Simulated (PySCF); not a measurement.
# What TPSS and BHandHLYP cost for CAuF3I

CAuF3I has 6 atoms, and is taken here with a charge of +1 and with spin multiplicity 1. A run at the BHandHLYP/def2-TZVP level (214 basis functions) needed 12 s in PySCF, on 1 thread of an Arm Neoverse V1. Every run below took under a minute.

Neighbour distances: Au–I 2.59 Å, C–I 2.28 Å, C–F 1.29 to 1.30 Å. Single points, run with PySCF 2.14.0 (with in-house routines). Settings: def2-TZVP (214 functions); density fitting; core potential. Each one ran with 1 thread of an Arm Neoverse V1.

| Method | Energy (hartree) | HOMO–LUMO gap (eV) | Wall time |
| --- | --- | --- | --- |
| TPSS-D3(BJ) | −770.83080 | 2.63 | 35 s |
| BHandHLYP | −770.61854 | 6.52 | 12 s |
| LC-ωPBE | −770.79819 | 9.43 | 32 s |
| ωB97X-D3(BJ) | −771.10162 | 8.94 | 17 s |

No ratio to TPSS-D3(BJ) is drawn for BHandHLYP, LC-ωPBE or ωB97X-D3(BJ), since the runs differ in settings.

Times are wall-clock times, each measured once on a shared host, where other jobs can slow it. The results hold for the settings shown, and need not be converged.
